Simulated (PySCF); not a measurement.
# Timings for CH7F3Ge3: WP04 and PBE0

CH7F3Ge3 (SMILES F[C](F)(F)[GeH2][GeH2][GeH3]) has 14 atoms, and is taken here as neutral and with spin multiplicity 1. An NMR calculation at the PBE0/pcSseg-1 level (226 basis functions) took 38 s in PySCF, on 1 thread of an Arm Neoverse V2. Every run below took under a minute.

Neighbour distances: Ge–Ge 2.42 Å, Ge–C 2.00 Å, C–F 1.34 to 1.35 Å, Ge–H 1.54 Å. NMR calculations, run with PySCF 2.14.0 (with in-house routines). Settings: pcSseg-1 (226 functions); density fitting. Each one ran with 1 thread of an Arm Neoverse V2.

| Method | Mean C shielding (ppm) | Mean H shielding (ppm) | HOMO–LUMO gap (eV) | Wall time | Notes |
| --- | --- | --- | --- | --- | --- |
| PBE0 | 46.4 | 27.34 | 7.77 | 38 s | also field gradients |
| WP04 | 28.5 | 28.06 | 6.97 | 37 s |  |

No ratio is drawn from the two times, since the runs differ in settings.

Times are wall-clock times, each measured once on a shared host, where other jobs can slow it. Results belong to these settings; their convergence is not shown here.
